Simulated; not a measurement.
# What PBE and r²SCAN cost for Nb2PdSe4

The system is a crystal of composition Nb2PdSe4. A run at the r²SCAN level (14 atoms, 4×10×6 k mesh) finished in 2.4 min, on 1 thread of an Intel Xeon 6975P-C (Granite Rapids). Every run below took under ten minutes.

Cell: 14 atoms, space group Pmma, edges of 13.133, 3.524 and 6.124 Å, angles of 90°, 20.24 Å³ per atom. Single points with forces and stress, run with an electronic-structure code. Settings: a 4×10×6 k mesh; no spin polarisation. Hardware for each run: 1 thread of an Intel Xeon 6975P-C (Granite Rapids).
- PBE (plane waves to 420 eV with PAW; also bands on a path, DOS, populations and fields on a grid): 5.2 min; no gap, pressure 0.0 GPa, largest force 0.005 eV/Å
- r²SCAN (plane waves to 500 eV with PAW): 2.4 min; no gap, pressure −1.2 GPa, largest force 0.163 eV/Å

No cost ratio is given, since the runs differ in settings.

The r²SCAN run was launched with `dft run input.yaml --threads 1 --pin off --max-ram 2560MiB --backend cpu --events-out ev --progress --plain --runs-dir out`.

Times are wall-clock times, each measured once on a host shared with other jobs, which makes it rough. The times of the program are those of a development build of December 2026. The results hold for the settings shown, and need not be converged.
